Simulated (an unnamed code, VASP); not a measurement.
How long does HSE06 take for TiPt3?

The system is a crystal of composition TiPt3. A run at the HSE06 level (4 atoms, 4×4×4 k mesh) needed 51 s in the unnamed code, on 2 threads of an Intel Xeon at 2.5 GHz (Skylake/Cascade Lake).

Cell: 4 atoms, space group Pm-3m, edges of 3.897 Å, angles of 90°, 14.80 Å³ per atom. Single points with forces and stress, computed with the unnamed code. Settings: no spin polarisation.

Method  Basis              k mesh  Gap (eV)  Pressure (GPa)  Wall time  Hardware                                                 Notes
PBE     all-electron LAPW  7×7×7   none      10.1            38 s       2 threads, Arm Neoverse V2                               also bands on a path
PBEsol  all-electron LAPW  7×7×7   none      0.5             39 s       2 threads, Arm Neoverse V2                               also bands on a path
r²SCAN  PAW, 500 eV        7×7×7   none      4.9             4.1 s      2 threads, Arm Neoverse V2                               also fields on a grid
HSE06   PAW, 420 eV        4×4×4   none      2.1             51 s       2 threads, Intel Xeon at 2.5 GHz (Skylake/Cascade Lake)  also DOS and fields on a grid
PBE0    PAW, 420 eV        4×4×4   none      2.2             60 s       2 threads, Intel Xeon at 2.5 GHz (Skylake/Cascade Lake)  also DOS and fields on a grid

No ratio to PBE is drawn for r²SCAN, HSE06 or PBE0, since the runs differ in hardware or settings.

The starting cell is the same as above. Relaxations of cell and atoms, run with VASP 6.6.1. Settings: plane waves to 600 eV with PAW (Pt, Ti_sv); a 10×10×10 k mesh; no spin polarisation. Each run used 1 MPI rank on an Intel Xeon 6975P-C (Granite Rapids).

Method      Relaxed volume (Å³/atom)  Gap (eV)
PBE-D3(BJ)  14.86                     none
r²SCAN      15.12                     none

The cell relaxes to 15.12 Å³ per atom with r²SCAN, against 14.86 with PBE-D3(BJ).

The HSE06 run was launched with:
    dft run input.yaml --threads 2 --pin off --max-ram 5632MiB --backend cpu --events-out ev --progress --plain --runs-dir out

Each time is the wall time of a single run on a host shared with other jobs, which makes it rough. The times of the unnamed code are those of a development build of December 2026. Results belong to these settings; their convergence is not shown here.
